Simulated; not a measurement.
# How long does PBE0 take for C7H7Cl3HfO2?

C7H7Cl3HfO2 has 20 atoms, and is taken here with a charge of −1 and with spin multiplicity 2. A run at the PBE0-D4/def2-TZVP level (472 basis functions) took 12 s, on one NVIDIA H100 GPU and 2 threads of an AMD EPYC 7R13 (Zen 3).

Neighbour distances include: Hf–Cl 2.36 to 2.37 Å, Hf–C 2.51 to 2.53 Å, C–O 1.22 to 1.43 Å, C–C 1.42 to 1.49 Å. Single points, run with an electronic-structure code. Settings: def2-TZVP (472 functions); unrestricted; no search from other starts; density fitting; core potential. Hardware for each run: one NVIDIA H100 GPU and 2 threads of an AMD EPYC 7R13 (Zen 3).
- PBE-D4 (started from an earlier run): 11 s; energy −1849.53775 hartree
- PBE0-D4: 12 s; energy −1849.63296 hartree
- ωB97X-V (started from an earlier run): 15 s; energy −1850.20251 hartree

No ratio to PBE-D4 is drawn for PBE0-D4 or ωB97X-V, because of different settings or a start from an earlier run. The highest filled level lies above zero in at least one run, where the extra charge is then held only by the finite basis.

The PBE0-D4 run was launched with `dft run in.yaml --threads 2 --pin off --events-out ev --progress --plain --max-ram 32768MiB --backend cuda --devices 0, --max-vram 18GiB`.

Times are wall-clock times, each measured once on a shared host, where other jobs can slow it. Other jobs may have used the GPU too. The program was a development build of December 2026, and later builds may differ in speed. Results belong to these settings; their convergence is not shown here.
